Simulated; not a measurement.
# WSn23O48 at 2 levels of theory: results, times and hardware

The system is a supercell of composition WSn23O48. A run at the HSE06 level (72 atoms, 1×1×1 shifted k mesh) needed 40 s, on one NVIDIA GB200 GPU and 8 threads of an Arm Neoverse V2. Every run below took under a minute.

Cell: 72 atoms, edges of 9.538, 9.538 and 9.636 Å, angles of 90°, 12.18 Å³ per atom. Single point with forces, populations and analysis of states, computed with an electronic-structure code. Settings: plane waves to 420 eV with PAW; a 1×1×1 shifted k mesh; spin-polarised; symmetry off. HSE06 took 40 s on one NVIDIA GB200 GPU and 8 threads of an Arm Neoverse V2. Result: gap 0.31 eV, largest force 0.349 eV/Å, net moment 2.00 μB.

At one k point in this cell, the results of HSE06 may be off.

Starting cell: 72 atoms, edges of 9.538, 9.538 and 9.636 Å, angles of 90°, 12.18 Å³ per atom. Its atoms' positions may differ from those above. Relaxation of the atoms, run with an electronic-structure code. Further output: populations. Settings: plane waves to 420 eV with PAW; a 1×1×1 shifted k mesh; no spin polarisation; symmetry off. PBEsol took 7.2 s on one NVIDIA GB300 GPU and 8 threads of an Arm Neoverse V2. Result: gap 0.04 eV.

The HSE06 run was launched with `dft run in.yaml --threads 8 --pin off --max-ram 118750MiB --runs-dir r --events-out ev --progress --plain --backend cuda --devices 0, --max-vram 170GiB`.

Times are wall-clock times, each measured once on a shared host, where other jobs can slow it. Other jobs may have used the GPU too. The program was a development build of December 2026, and later builds may differ in speed. With spin, its times can include a search for a lower state. Gaps lie between the cell's highest filled and lowest empty level on the k mesh. The results hold for the settings shown, and need not be converged.
